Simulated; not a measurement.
# Nb3N3 at 3 levels of theory: results, times and hardware

Nb3N3 has 6 atoms, and is taken here with a charge of −1 and with spin multiplicity 2. A run at the PBE0-D4/def2-TZVPD level (231 basis functions) took 20 s, on 4 threads of an Arm Neoverse V2. Every run below took under a minute.

Neighbour distances: Nb–Nb 2.27 to 2.69 Å, Nb–N 1.86 to 2.15 Å, N–N 1.13 Å. Single points, computed with an electronic-structure code. Settings: def2-TZVPD (231 functions); unrestricted; no search from other starts; core potential. Hardware for each run: 4 threads of an Arm Neoverse V2.

| Method | Energy (hartree) | Wall time | Notes |
| --- | --- | --- | --- |
| PBE-D4 | −335.23316 | 7.0 s | started from an earlier run |
| r²SCAN-D4 | −335.29909 | 17 s | started from an earlier run |
| PBE0-D4 | −335.05214 | 20 s |  |

No ratio to PBE-D4 is drawn for r²SCAN-D4 or PBE0-D4, because of different settings or a start from an earlier run. The highest filled level lies above zero in at least one run, where the extra charge is then held only by the finite basis. ⟨S²⟩ of the unrestricted determinant reaches 0.97, against 0.75 for a pure spin state.

The PBE0-D4 run was launched with `dft run in.yaml --threads 4 --pin off --events-out ev --progress --plain --max-ram 4787MiB`.

Each time is the wall time of a single run on a host shared with other jobs, which makes it rough. The program was a development build of December 2026, and later builds may differ in speed. Results belong to these settings; their convergence is not shown here.
